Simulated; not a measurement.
# Timings for C3H6N2OSi: r²SCAN, CCSD(T) and more

C3H6N2OSi (SMILES On1ccnc1[SiH3]) has 13 atoms, and is taken here as neutral and with spin multiplicity 1. A run at the CCSD(T)/def2-SVP level (132 basis functions) needed 27 s, on 2 threads of an Intel Xeon Platinum 8259CL (Cascade Lake). Every run below took under a minute.

Neighbour distances include: Si–C 1.88 Å, N–O 1.37 Å, C–N 1.33 to 1.37 Å, C–C 1.38 Å. Single points, computed with an electronic-structure code. Hardware for each run: 2 threads of an Intel Xeon Platinum 8259CL (Cascade Lake).
- MP2 (def2-TZVPP, 312 functions; 11 frozen orbitals): 14 s; energy −591.07329 hartree, correlation energy −1.23993 hartree
- CCSD(T) (def2-SVP, 132 functions; 11 frozen orbitals): 27 s; energy −590.47165 hartree, correlation energy −1.08739 hartree

No cost ratio is given, since the runs differ in settings.

Another geometry was used too. Neighbour distances include: Si–C 1.87 Å, N–O 1.38 Å, C–N 1.32 to 1.36 Å, C–C 1.37 Å. Single point, computed with an electronic-structure code. Settings: def2-SVP (132 functions); no search from other starts. r²SCAN-D4 took 2.8 s on 2 threads of an Intel Xeon Platinum 8259CL (Cascade Lake). Result: energy −591.56335 hartree, HOMO–LUMO gap 5.28 eV.

The CCSD(T)/def2-SVP run was launched with `dft run input.yaml --threads 2 --pin off --max-ram 5220MiB --events-out events.jsonl --progress --plain --runs-dir runs`.

Each time is the wall time of a single run on a host shared with other jobs, which makes it rough. The times of the program are those of a development build of December 2026. Unless noted, its times include a search for a lower state from other starts. Results belong to these settings; their convergence is not shown here.
